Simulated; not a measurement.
# How long does r²SCAN take for LaCl3?

The system is a crystal of composition LaCl3. A relaxation of cell and atoms at the r²SCAN+rVV10 level (8 atoms, 4×4×4 k mesh) finished in 43 s, on 4 threads of an Intel Xeon 6975P-C (Granite Rapids). Every run below took under a minute.

Starting cell: 8 atoms, space group R-3c, edges of 7.549 Å, angles of 53.4°, 32.11 Å³ per atom. Relaxation of cell and atoms, run with an electronic-structure code. Settings: plane waves to 500 eV with PAW; a 4×4×4 k mesh; no spin polarisation. r²SCAN+rVV10 took 43 s on 4 threads of an Intel Xeon 6975P-C (Granite Rapids). Result: relaxed volume 31.44 Å³/atom, gap 5.00 eV.

Starting cell: 8 atoms, space group R-3c, edges of 6.739 Å, angles of 59.8°, 26.93 Å³ per atom. Relaxation of cell and atoms, run with an electronic-structure code. Settings: plane waves to 420 eV with PAW; a 4×4×4 k mesh; no spin polarisation. PBEsol took 21 s on 4 threads of an Intel Xeon 6975P-C (Granite Rapids). Result: relaxed volume 32.11 Å³/atom, gap 4.47 eV.

The r²SCAN+rVV10 run was launched with `dft run input.yaml --threads 4 --pin off --max-ram 4608MiB --backend cpu --events-out ev --progress --plain --runs-dir out`.

Times are wall-clock times, each measured once on a host shared with other jobs, which makes it rough. The times of the program are those of a development build of December 2026. Gaps are read on the k mesh, which can miss the band edges. Results belong to these settings; their convergence is not shown here.
